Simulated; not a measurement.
# What r²SCAN and CCSD(T) cost for C4H3NOSe

C4H3NOSe (SMILES O=Cc1ncc[se]1) has 10 atoms, and is taken here as neutral and with spin multiplicity 1. A run at the CCSD(T)/def2-SVP level (131 basis functions) needed 6.9 s, on 4 threads of an Intel Xeon 6975P-C (Granite Rapids). Every run below took under ten seconds.

Neighbour distances include: C–Se 1.85 to 1.90 Å, C–O 1.21 Å, C–N 1.31 to 1.36 Å, C–C 1.38 to 1.47 Å. Single points, run with an electronic-structure code. Each run used 4 threads of an Intel Xeon 6975P-C (Granite Rapids).

| Method | Basis | Energy (hartree) | Correlation energy (hartree) | HOMO–LUMO gap (eV) | Dipole (D) | Wall time | Notes |
| --- | --- | --- | --- | --- | --- | --- | --- |
| PBE0 | def2-SVPD (188 functions) | −2684.64457 | – | 4.91 | 3.21 | 2.6 s | also forces |
| MP2 | def2-TZVPP (276 functions) | −2683.77050 | −1.32873 | – | – | 4.8 s | 15 frozen orbitals |
| CCSD(T) | def2-SVP (131 functions) | −2682.97747 | −1.16037 | – | – | 6.9 s | 15 frozen orbitals |

No ratio to PBE0/def2-SVPD is drawn for MP2/def2-TZVPP or CCSD(T)/def2-SVP, since the runs differ in settings.

Another geometry was used too. Neighbour distances include: C–Se 1.84 to 1.92 Å, C–O 1.20 Å, C–N 1.29 to 1.33 Å, C–C 1.37 to 1.46 Å. Single point, run with an electronic-structure code. Settings: def2-SVP (131 functions); no search from other starts. r²SCAN-D4 took 0.86 s on 4 threads of an Intel Xeon 6975P-C (Granite Rapids). Result: energy −2685.06599 hartree.

The CCSD(T)/def2-SVP run was launched with `dft run input.yaml --threads 4 --pin off --max-ram 7830MiB --events-out events.jsonl --progress --plain --runs-dir runs`.

Times are wall-clock times, each measured once on a host shared with other jobs, which makes it rough. The program was a development build of December 2026, and later builds may differ in speed. Unless noted, its times include a search for a lower state from other starts. The results hold for the settings shown, and need not be converged.
